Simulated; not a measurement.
# Rb2ZrCl6 at 2 levels of theory: results, times and hardware

The system is a crystal of composition Rb2ZrCl6. A run at the r²SCAN level (9 atoms, 3×3×3 k mesh) took 6.3 s, on 1 thread of an Intel Xeon 6975P-C (Granite Rapids). Every run below took under a minute.

Starting cell: 9 atoms, space group Fm-3m, edges of 7.222 Å, angles of 60°, 29.59 Å³ per atom. Relaxation of cell and atoms, computed with an electronic-structure code. Settings: plane waves to 420 eV with PAW; a 4×4×4 k mesh; no spin polarisation. PBE took 23 s on 1 thread of an Arm Neoverse V2. Result: relaxed volume 31.64 Å³/atom, gap 3.62 eV.

Another cell: 9 atoms, space group Fm-3m, edges of 7.273 Å, angles of 60°, 30.23 Å³ per atom. Single point with forces and stress, computed with an electronic-structure code. Settings: plane waves to 500 eV with PAW; a 3×3×3 k mesh; no spin polarisation. r²SCAN took 6.3 s on 1 thread of an Intel Xeon 6975P-C (Granite Rapids). Result: gap 4.28 eV, pressure 2.0 GPa, largest force 0.877 eV/Å.

The forces show that the atoms are well away from equilibrium.

The r²SCAN run was launched with `dft run input.yaml --threads 1 --pin off --max-ram 2560MiB --backend cpu --events-out ev --progress --plain --runs-dir out`.

Each time is the wall time of a single run on a host shared with other jobs, which makes it rough. The program was a development build of December 2026, and later builds may differ in speed. Gaps are read on the k mesh, which can miss the band edges. Results belong to these settings; their convergence is not shown here.
